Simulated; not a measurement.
# CH2AlN at 2 levels of theory: results, times and hardware

CH2AlN has 5 atoms, and is taken here as neutral and with spin multiplicity 1. A geometry optimisation at the PBE0-D4/def2-TZVP level (111 basis functions) finished in 2.1 min, on 2 threads of an Intel Xeon Platinum 8259CL (Cascade Lake). Every run below took under five minutes.

Neighbour distances at the start include: Al–N 2.23 Å, Al–C 2.20 Å, C–N 1.24 Å, Al–H 1.65 Å. Geometry optimisation, run with an electronic-structure code. Settings: def2-TZVP (111 functions). PBE0-D4 took 2.1 min on 2 threads of an Intel Xeon Platinum 8259CL (Cascade Lake). Result: energy −336.23728 hartree, dipole 3.41 D.

Neighbour distances at the start include: Al–N 1.83 Å, Al–C 1.83 Å, C–N 1.29 Å, Al–H 1.56 Å. Geometry optimisation, run with an electronic-structure code. Settings: def2-SVP (56 functions). PBE-D4 took 22 s on 2 threads of an Intel Xeon Platinum 8259CL (Cascade Lake). Result: energy −335.98221 hartree, dipole 2.22 D.

The PBE0-D4/def2-TZVP run was launched with `dft run in.yaml --threads 2 --pin off --events-out ev --progress --plain --max-ram 4352MiB`.

Times are wall-clock times, each measured once on a host shared with other jobs, which makes it rough. The times of the program are those of a development build of December 2026. Unless noted, its times include a search for a lower state from other starts. The results hold for the settings shown, and need not be converged.
